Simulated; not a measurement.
# PdO at 9 levels of theory: results, times and hardware

PdO has 2 atoms, and is taken here as neutral and with spin multiplicity 3, which need not be its ground state. A run at the CCSDT(Q)/def2-TZVPP level (87 basis functions) took 4.7 min, on one NVIDIA H100 GPU and 2 threads of an AMD EPYC 7R13 (Zen 3). Every run below took under five minutes.

Neighbour distances: Pd–O 1.83 Å. Single points, run with an electronic-structure code. Settings: def2-TZVPP (87 functions); core potential.

| Method | Energy (hartree) | Correlation energy (hartree) | Dipole (D) | Wall time | Hardware | Notes |
| --- | --- | --- | --- | --- | --- | --- |
| PBE | −203.02062 | – | – | 11 s | 1 thread, AMD EPYC 7R13 (Zen 3) | unrestricted |
| r²SCAN | −203.07654 | – | 3.56 | 30 s | 1 thread, AMD EPYC 7R13 (Zen 3) | unrestricted; also forces |
| HF | −201.86867 | – | – | 11 s | 1 thread, AMD EPYC 7R13 (Zen 3) | unrestricted |
| B3LYP | −203.10940 | – | – | 14 s | 1 thread, AMD EPYC 7R13 (Zen 3) | unrestricted |
| CAM-B3LYP | −202.99472 | – | – | 7.5 s | 1 thread, AMD EPYC 7R13 (Zen 3) | unrestricted |
| PBE0 | −202.96764 | – | 4.09 | 7.0 s | 1 thread, AMD EPYC 7R13 (Zen 3) | unrestricted; also forces |
| B2PLYP | −202.82929 | – | – | 9.0 s | 1 thread, AMD EPYC 7R13 (Zen 3) | 5 frozen orbitals; unrestricted |
| RPA@PBE | −202.64326 | −0.87723 | – | 18 s | 1 thread, AMD EPYC 7R13 (Zen 3) | 5 frozen orbitals; unrestricted |
| CCSDT(Q) | −202.43094 | −0.61507 | – | 4.7 min | 1 × NVIDIA H100 + 2 threads, AMD EPYC 7R13 (Zen 3) | 5 frozen orbitals; restricted open-shell |

No ratio to PBE is drawn for the higher levels, because of different hardware or settings or searches for a lower state. The T1 diagnostic reaches 0.094, so coupled cluster is less dependable here than usual.

The CCSDT(Q) run was launched with `dft run in.yaml --threads 2 --pin off --events-out ev --progress --plain --max-ram 24576MiB --backend cuda --devices 0, --max-vram 18GiB`.

Times are wall-clock times, each measured once on a shared host, where other jobs can slow it. Other jobs may have used the GPU too. The program was a development build of December 2026, and later builds may differ in speed. Unless noted, its times include a search for a lower state from other starts. Results belong to these settings; their convergence is not shown here.
